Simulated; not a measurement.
# What BLYP and CCSD(T) cost for C6H8Ge

C6H8Ge (SMILES [GeH3][c]1ccccc1) has 15 atoms, and is taken here as neutral and with spin multiplicity 1. A run at the CCSD(T)/def2-TZVPP level (346 basis functions) finished in 22 s, on one NVIDIA H100 GPU and 2 threads of an AMD EPYC 7R13 (Zen 3).

Neighbour distances: Ge–C 1.95 Å, C–C 1.39 Å, Ge–H 1.54 Å, C–H 1.08 to 1.09 Å. Single points, run with an electronic-structure code. Each one ran with one NVIDIA H100 GPU and 2 threads of an AMD EPYC 7R13 (Zen 3).

| Method | Basis | Energy (hartree) | Correlation energy (hartree) | HOMO–LUMO gap (eV) | Dipole (D) | Wall time | Notes |
| --- | --- | --- | --- | --- | --- | --- | --- |
| BLYP-D4 | def2-TZVPP (346 functions) | −2310.50495 | – | 4.91 | – | 8.5 s |  |
| revPBE-D4 | def2-TZVPP (346 functions) | −2310.34679 | – | 4.96 | – | 8.0 s |  |
| B97M-V | def2-TZVPP (346 functions) | −2310.15914 | – | 5.31 | – | 5.5 s |  |
| r²SCAN-D4 | def2-TZVPP (346 functions) | −2310.38366 | – | 5.29 | 0.82 | 5.5 s | also forces |
| HSE06-D4 | def2-TZVPP (346 functions) | −2309.97930 | – | 6.04 | – | 7.5 s |  |
| PBE0-D4 | def2-TZVPP (346 functions) | −2309.99346 | – | 6.80 | – | 8.0 s |  |
| r²SCANh-D4 | def2-TZVPP (346 functions) | −2310.36591 | – | 5.98 | – | 8.0 s |  |
| PBE-QIDH | def2-TZVPP (346 functions) | −2309.61613 | – | – | – | 11 s | 15 frozen orbitals |
| MP2 | def2-QZVPP (671 functions) | −2308.89277 | −1.53344 | – | – | 19 s | 15 frozen orbitals |
| RPA@PBE | def2-TZVPP (346 functions) | −2309.16375 | −1.93473 | – | – | 11 s | 15 frozen orbitals |
| CCSD(T) | def2-TZVPP (346 functions) | −2308.61138 | −1.30359 | – | – | 22 s | 15 frozen orbitals |

No ratio to BLYP-D4/def2-TZVPP is drawn for the higher levels, because of different settings or a GPU on a shared host. A busy host probably lengthened several of these runs.

The CCSD(T)/def2-TZVPP run was launched with `dft run in.yaml --threads 2 --pin off --events-out ev --progress --plain --max-ram 32768MiB --backend cuda --devices 0, --max-vram 18GiB`.

Each time is the wall time of a single run on a host shared with other jobs, which makes it rough. Other jobs may have used the GPU too. The program was a development build of December 2026, and later builds may differ in speed. Unless noted, its times include a search for a lower state from other starts. The results hold for the settings shown, and need not be converged.
